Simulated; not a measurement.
# CH4FMgNO: results and run times by method

CH4FMgNO has 9 atoms, and is taken here as neutral and with spin multiplicity 1. A run at the r²SCAN-D4/def2-SVP level (94 basis functions) took 2.1 s, on 2 threads of an Arm Neoverse V1. Every run below took under ten seconds.

Neighbour distances include: Mg–F 1.72 Å, Mg–O 1.75 Å, Mg–C 2.61 Å, C–O 1.38 Å. Single points, computed with an electronic-structure code. Each run used 2 threads of an Arm Neoverse V1.

| Method | Basis | Energy (hartree) | Wall time | Notes |
| --- | --- | --- | --- | --- |
| r²SCAN-D4 | def2-SVP (94 functions) | −470.04539 | 2.1 s | no search from other starts |
| HF | STO-3G (33 functions) | −462.49450 | 0.14 s |  |

No ratio is drawn from the two times, since the runs differ in settings.

The r²SCAN-D4/def2-SVP run was launched with `dft run input.yaml --threads 2 --pin off --max-ram 4350MiB --events-out events.jsonl --progress --plain --runs-dir runs`.

Each time is the wall time of a single run on a shared host, where other jobs can slow it. The times of the program are those of a development build of December 2026. Unless noted, its times include a search for a lower state from other starts. The results hold for the settings shown, and need not be converged.
